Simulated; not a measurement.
# What PBE and MP2 cost for Sr3Te3

Sr3Te3 has 6 atoms, and is taken here with a charge of −1 and with spin multiplicity 4, which need not be its ground state. A run at the MP2/def2-TZVPD level (276 basis functions) needed 27 s, on 4 threads of an Arm Neoverse V2, building on an earlier run. Every run below took under a minute.

Neighbour distances: Sr–Te 3.20 to 3.28 Å, Sr–Sr 3.89 to 4.17 Å. Single points, run with an electronic-structure code. Settings: unrestricted; no search from other starts. Each one ran with 4 threads of an Arm Neoverse V2.

| Method | Basis | Energy (hartree) | Correlation energy (hartree) | Wall time | Notes |
| --- | --- | --- | --- | --- | --- |
| BLYP-D4 | def2-TZVPD (276 functions) | −896.30763 | – | 17 s | core potential; started from an earlier run |
| PBE-D4 | def2-TZVPD (276 functions) | −896.55279 | – | 13 s | core potential; started from an earlier run |
| r²SCAN-D4 | def2-TZVPD (276 functions) | −896.92936 | – | 34 s | core potential; started from an earlier run |
| HF | STO-3G (147 functions) | −28938.99735 | – | 19 s |  |
| LC-ωPBE | def2-TZVPD (276 functions) | −896.70797 | – | 45 s | core potential; started from an earlier run |
| PBE0-D4 | def2-TZVPD (276 functions) | −896.59035 | – | 23 s | core potential; started from an earlier run |
| MP2 | def2-TZVPD (276 functions) | −894.32588 | −1.87372 | 27 s | 12 frozen orbitals; core potential; started from an earlier run |

No ratio to PBE-D4/def2-TZVPD is drawn for the higher levels, because of a start from an earlier run. The highest filled level lies above zero in at least one run, where the extra charge is then held only by the finite basis.

The MP2/def2-TZVPD run was launched with `dft run in.yaml --threads 4 --pin off --events-out ev --progress --plain --max-ram 4787MiB`.

Each time is the wall time of a single run on a host shared with other jobs, which makes it rough. The times of the program are those of a development build of December 2026. The results hold for the settings shown, and need not be converged.
